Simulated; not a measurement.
# How long does PBE0 take for C48H24ClFeN8?

C48H24ClFeN8 has 82 atoms, and is taken here with a charge of +1 and with spin multiplicity 7, which need not be its ground state. A run at the PBE0-D4/def2-TZVP level (1962 basis functions) took 40 s, on one NVIDIA H100 GPU and 11 threads of an AMD EPYC 7R13 (Zen 3).

Neighbour distances include: Fe–Cl 2.20 Å, Fe–N 2.06 Å, C–N 1.33 to 1.38 Å, C–C 1.38 to 1.46 Å. Single points, computed with an electronic-structure code. Settings: def2-TZVP (1962 functions); unrestricted; no search from other starts; density fitting. Each run used one NVIDIA H100 GPU and 11 threads of an AMD EPYC 7R13 (Zen 3).
- PBE-D4 (started from an earlier run): 23 s; energy −4003.34301 hartree
- r²SCAN-D4 (started from an earlier run): 29 s; energy −4005.16958 hartree
- PBE0-D4: 40 s; energy −4003.46814 hartree

No ratio to PBE-D4 is drawn for r²SCAN-D4 or PBE0-D4, because of different settings or a start from an earlier run.

The PBE0-D4 run was launched with `dft run in.yaml --threads 11 --pin off --events-out ev --progress --plain --max-ram 174080MiB --backend cuda --devices 0, --max-vram 75GiB`.

Times are wall-clock times, each measured once on a host shared with other jobs, which makes it rough. The times of the program are those of a development build of December 2026. Results belong to these settings; their convergence is not shown here.
